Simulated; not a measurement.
# The cost of calculations on TaRu3

The system is a crystal of composition TaRu3. A relaxation of cell and atoms at the r²SCAN level (8 atoms, 6×6×8 k mesh) needed 1.9 min, on 2 threads of an Intel Xeon Platinum 8259CL (Cascade Lake).

Starting cell: 8 atoms, space group P6_3/mmc, edges of 5.561, 5.561 and 4.360 Å, angles of 90°, 90° and 120°, 14.60 Å³ per atom. Relaxations of cell and atoms, computed with an electronic-structure code. Settings: a 6×6×8 k mesh; no spin polarisation. Each run used 2 threads of an Intel Xeon Platinum 8259CL (Cascade Lake).

| Method | Basis | Relaxed volume (Å³/atom) | Gap (eV) | Wall time | Notes |
| --- | --- | --- | --- | --- | --- |
| LDA | PAW, 420 eV | 14.05 | none | 71 s |  |
| PBE | PAW, 420 eV | 14.81 | none | 52 s |  |
| r²SCAN | PAW, 500 eV | 14.53 | none | 1.9 min | also fields on a grid |

No ratio to PBE is drawn for r²SCAN, since the runs differ in settings.

The r²SCAN run was launched with `dft run input.yaml --threads 2 --pin off --max-ram 5120MiB --backend cpu --events-out ev --progress --plain --runs-dir out`.

Each time is the wall time of a single run on a host shared with other jobs, which makes it rough. The times of the program are those of a development build of December 2026. Results belong to these settings; their convergence is not shown here.
